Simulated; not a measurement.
# Ba8Hf7ZrO24 at 2 levels of theory: results, times and hardware

The system is a periodic cell of composition Ba8Hf7ZrO24. A run at the HSE06 level (40 atoms, 1×1×1 k mesh) took 15 s, on one NVIDIA GB300 GPU and 8 threads of an Arm Neoverse V2. Every run below took under a minute.

Cell: 40 atoms, edges of 8.320 Å, angles of 90°, 14.40 Å³ per atom. Single point with forces, populations and analysis of states, run with an electronic-structure code. Settings: plane waves to 420 eV with PAW; a 1×1×1 k mesh; no spin polarisation. HSE06 took 15 s on one NVIDIA GB300 GPU and 8 threads of an Arm Neoverse V2. Result: gap 4.98 eV, largest force 0.117 eV/Å.

Starting cell: 40 atoms, edges of 8.321 Å, angles of 90°, 14.40 Å³ per atom. Relaxation of the atoms and part of the cell, run with an electronic-structure code. Further output: populations. Settings: plane waves to 420 eV with PAW; a 1×1×1 shifted k mesh; no spin polarisation; symmetry off. PBEsol took 7.8 s on one NVIDIA GB300 GPU and 8 threads of an Arm Neoverse V2. Result: relaxed volume 14.40 Å³/atom, gap 4.34 eV.

Times are wall-clock times, each measured once on a shared host, where other jobs can slow it. Other jobs may have used the GPU too. The program was a development build of December 2026, and later builds may differ in speed. Gaps are read on the k mesh, which can miss the band edges. The 1×1×1 mesh is coarse, and a denser one would cost more. Results belong to these settings; their convergence is not shown here.
